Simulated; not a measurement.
# MgSe2 at 11 levels of theory: results, times and hardware

MgSe2 has 3 atoms, and is taken here with a charge of −1 and with spin multiplicity 4, which need not be its ground state. A run at the CCSD(T)/def2-SVPD level (103 basis functions) took 14 s, on 4 threads of an Arm Neoverse V1, building on an earlier run. Every run below took under a minute.

Neighbour distances: Mg–Se 2.57 Å. Single points, run with an electronic-structure code. Settings: unrestricted; no search from other starts; started from an earlier run. Each one ran with 4 threads of an Arm Neoverse V1.

| Method | Basis | Energy (hartree) | Correlation energy (hartree) | Wall time | Notes |
| --- | --- | --- | --- | --- | --- |
| LDA | def2-TZVPD (149 functions) | −4995.46802 | – | 1.9 s |  |
| PBE-D4 | def2-TZVPD (149 functions) | −5002.41791 | – | 7.5 s |  |
| B97M-V | def2-TZVPD (149 functions) | −5002.33018 | – | 31 s |  |
| r²SCAN-D4 | def2-TZVPD (149 functions) | −5003.21172 | – | 19 s |  |
| LC-ωPBE | def2-TZVPD (149 functions) | −5002.52168 | – | 11 s |  |
| PBE0-D4 | def2-TZVPD (149 functions) | −5002.58798 | – | 9.0 s |  |
| r²SCAN0-D4 | def2-TZVPD (149 functions) | −5003.19616 | – | 23 s |  |
| B2PLYP | def2-TZVPD (149 functions) | −5002.43410 | – | 29 s | 19 frozen orbitals |
| MP2 | def2-TZVPD (149 functions) | −5000.08150 | −0.66860 | 6.5 s | 19 frozen orbitals |
| RPA@PBE | def2-TZVPD (149 functions) | −5000.41751 | −1.13280 | 8.0 s | 19 frozen orbitals |
| CCSD(T) | def2-SVPD (103 functions) | −4999.23580 | −0.48459 | 14 s | 19 frozen orbitals |

No ratio to PBE-D4/def2-TZVPD is drawn for the higher levels, because of different settings or a start from an earlier run. The highest filled level lies above zero in at least one run, where the extra charge is then held only by the finite basis.

The CCSD(T)/def2-SVPD run was launched with `dft run in.yaml --threads 4 --pin off --events-out ev --progress --plain --max-ram 3916MiB`.

Each time is the wall time of a single run on a shared host, where other jobs can slow it. The times of the program are those of a development build of December 2026. The results hold for the settings shown, and need not be converged.
